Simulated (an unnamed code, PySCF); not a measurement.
# Timings for C2H8OSiZn: PBE, PBE-QIDH and more

C2H8OSiZn has 13 atoms, and is taken here as neutral and with spin multiplicity 1.

Neighbour distances include: Zn–O 1.78 Å, Zn–C 1.94 Å, Si–O 1.63 Å, C–C 1.53 Å. Single points, computed with the unnamed code. Settings: def2-TZVPP. Hardware for each run: 8 threads of an Intel Xeon 6975P-C (Granite Rapids).

| Method | Energy (hartree) | Dipole (D) | Wall time | Notes |
| --- | --- | --- | --- | --- |
| LDA | −2219.89198 | 2.73 | 0.90 s | also forces |
| PBE-D4 | −2224.65528 | 2.70 | 1.1 s | also forces |
| B97M-V | −2224.81496 | 2.80 | 3.8 s | also forces |
| r²SCAN-D4 | −2225.14016 | 2.69 | 1.9 s | also forces |
| B3LYP-D4 | −2225.36396 | 2.65 | 2.3 s | also forces |
| PBE0-D4 | −2224.71715 | 2.63 | 2.3 s | also forces |
| ωB97M-V | −2225.06928 | 2.56 | 4.5 s | also forces |
| PBE-QIDH | −2224.47974 | – | 2.8 s |  |
| MP2 | −2223.68498 | – | 1.9 s |  |
| CCSD(T) | −2223.69016 | – | 93 s |  |

On like hardware and at like settings, r²SCAN-D4 took about 1.6 times as long as PBE-D4, and ωB97M-V about 3.9 times. No ratio to PBE-D4 is drawn for PBE-QIDH, MP2 or CCSD(T), since the runs differ in settings.

Neighbour distances include: Zn–O 1.78 Å, Zn–C 1.94 Å, Si–O 1.63 Å, C–C 1.53 Å. Single points, computed with the unnamed code. Settings: def2-TZVPP. Each run used one NVIDIA H100 GPU and 4 threads of an AMD EPYC 7R13 (Zen 3).

| Method | Energy (hartree) | Wall time |
| --- | --- | --- |
| B2PLYP | −2224.74131 | 2.6 s |
| MP2 | −2223.35469 | 2.3 s |
| CCSD(T) | −2223.39282 | 7.2 s |

No ratio to B2PLYP is drawn for MP2 or CCSD(T), because of a GPU on a shared host.

Another geometry was used too. Neighbour distances include: Zn–O 1.77 Å, Zn–C 1.93 Å, Si–O 1.62 Å, C–C 1.53 Å. Single points, run with PySCF 2.14.0. Settings: def2-TZVPP (311 functions); density fitting. Each one ran with 2 threads of an Intel Xeon Platinum 8259CL (Cascade Lake).

| Method | Energy (hartree) | HOMO–LUMO gap (eV) | Dipole (D) | Notes |
| --- | --- | --- | --- | --- |
| PBE-D4 | −2224.65501 | 5.25 | 2.76 |  |
| r²SCAN-D4 | −2225.14086 | 5.92 | 2.76 |  |
| PBE0-D4 | −2224.71790 | 7.39 | 2.69 |  |
| PBE-QIDH | −2224.46136 | – | – | 13 frozen orbitals |

The PBE-QIDH (PySCF) run was launched with `python input.py`.

Times are wall-clock times, each measured once on a host shared with other jobs, which makes it rough. Other jobs may have used the GPU too. The unnamed code was a development build of December 2026, and later builds may differ in speed. Unless noted, its times include a search for a lower state from other starts. The results hold for the settings shown, and need not be converged.
